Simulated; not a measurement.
# What HF and r²SCAN cost for NaSiH2F

NaSiH2F has 5 atoms, and is taken here as neutral and with spin multiplicity 1. A run at the r²SCAN-D4/def2-SVP level (57 basis functions) needed 0.82 s, on 2 threads of an Arm Neoverse V2. Every run below took under ten seconds.

Neighbour distances: Na–Si 2.73 Å, Si–F 1.73 Å. No bond of normal length joins NaSiF, H and H, which come within 0.79 Å. Single points, run with an electronic-structure code. Each one ran with 2 threads of an Arm Neoverse V2.

| Method | Basis | Energy (hartree) | Wall time | Notes |
| --- | --- | --- | --- | --- |
| r²SCAN-D4 | def2-SVP (57 functions) | −552.43213 | 0.82 s | no search from other starts |
| HF | STO-3G (25 functions) | −544.44550 | 0.06 s |  |

No ratio is drawn from the two times, since the runs differ in settings.

The r²SCAN-D4/def2-SVP run was launched with `dft run input.yaml --threads 2 --pin off --max-ram 4350MiB --events-out events.jsonl --progress --plain --runs-dir runs`.

Times are wall-clock times, each measured once on a host shared with other jobs, which makes it rough. The program was a development build of December 2026, and later builds may differ in speed. Unless noted, its times include a search for a lower state from other starts. The results hold for the settings shown, and need not be converged.
